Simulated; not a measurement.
What PBE and CCSD(T) cost for Sn2H2

Sn2H2 has 4 atoms, and is taken here with a charge of −1 and with spin multiplicity 2. A run at the CCSD(T)/def2-TZVPPD level (146 basis functions) finished in 1.9 min, on 4 threads of an Arm Neoverse V2, building on an earlier run.

Neighbour distances: Sn–Sn 2.82 Å, Sn–H 1.81 Å. Single points, run with an electronic-structure code. Settings: unrestricted. Each one ran with 4 threads of an Arm Neoverse V2.

Method     Basis                        Energy (hartree)  Correlation energy (hartree)  Wall time  Notes
PBE-D4     def2-TZVPD (130 functions)   −429.83606        –                             2.3 s      no search from other starts; core potential; started from an earlier run; also forces
r²SCAN-D4  def2-TZVPD (130 functions)   −429.99766        –                             4.6 s      no search from other starts; core potential; started from an earlier run
HF         STO-3G (56 functions)        −11927.52664      –                             1.7 s      no search from other starts
HSE06-D4   def2-TZVPD (130 functions)   −429.84614        –                             2.5 s      no search from other starts; core potential; started from an earlier run
PBE0-D4    def2-TZVPD (130 functions)   −429.84919        –                             3.2 s      no search from other starts; core potential; started from an earlier run
ωB97M-V    def2-TZVPD (130 functions)   −429.72565        –                             20 s       no search from other starts; core potential; started from an earlier run
PBE0-DH    def2-SVP (62 functions)      −429.62614        –                             17 s       8 frozen orbitals; core potential; also forces
MP2        def2-TZVPD (130 functions)   −428.49935        −0.61491                      2.8 s      8 frozen orbitals; no search from other starts; core potential; started from an earlier run
RPA@PBE    def2-TZVPD (130 functions)   −428.75316        −0.91057                      3.6 s      8 frozen orbitals; no search from other starts; core potential; started from an earlier run
CCSD(T)    def2-TZVPPD (146 functions)  −428.53925        −0.65445                      1.9 min    8 frozen orbitals; no search from other starts; core potential; started from an earlier run

No ratio to PBE-D4/def2-TZVPD is drawn for the higher levels, since the runs differ in settings. The highest filled level lies above zero in at least one run, where the extra charge is then held only by the finite basis. ⟨S²⟩ of the unrestricted determinant reaches 1.62, against 0.75 for a pure spin state. The T1 diagnostic reaches 0.071, so coupled cluster is less dependable here than usual.

The CCSD(T)/def2-TZVPPD run was launched with:
    dft run in.yaml --threads 4 --pin off --events-out ev --progress --plain --max-ram 3916MiB

Times are wall-clock times, each measured once on a host shared with other jobs, which makes it rough. The times of the program are those of a development build of December 2026. Unless noted, its times include a search for a lower state from other starts. Results belong to these settings; their convergence is not shown here.
